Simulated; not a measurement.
# The cost of calculations on Si3H3Br

Si3H3Br has 7 atoms, and is taken here as neutral and with spin multiplicity 1. A run at the CCSD(T)/def2-SVP level (101 basis functions) finished in 28 s, on 1 thread of an AMD EPYC (Zen 3). Every run below took under a minute.

Neighbour distances: Si–Br 2.48 to 2.64 Å, Si–Si 2.36 to 2.45 Å, Si–H 1.50 to 1.52 Å. Single points, run with an electronic-structure code. Each one ran with 1 thread of an AMD EPYC (Zen 3).

| Method | Basis | Energy (hartree) | Correlation energy (hartree) | HOMO–LUMO gap (eV) | Dipole (D) | Wall time | Notes |
| --- | --- | --- | --- | --- | --- | --- | --- |
| PBE0 | def2-TZVPD (213 functions) | −3443.76669 | – | 3.69 | 1.06 | 41 s | also forces |
| MP2 | def2-TZVPP (216 functions) | −3441.55181 | −0.61730 | – | – | 29 s | 24 frozen orbitals |
| CCSD(T) | def2-SVP (101 functions) | −3440.88320 | −0.57072 | – | – | 28 s | 24 frozen orbitals |

No ratio to PBE0/def2-TZVPD is drawn for MP2/def2-TZVPP or CCSD(T)/def2-SVP, since the runs differ in settings.

The CCSD(T)/def2-SVP run was launched with `dft run input.yaml --threads 1 --pin off --max-ram 2610MiB --events-out events.jsonl --progress --plain --runs-dir runs`.

Times are wall-clock times, each measured once on a host shared with other jobs, which makes it rough. The program was a development build of December 2026, and later builds may differ in speed. Unless noted, its times include a search for a lower state from other starts. The results hold for the settings shown, and need not be converged.
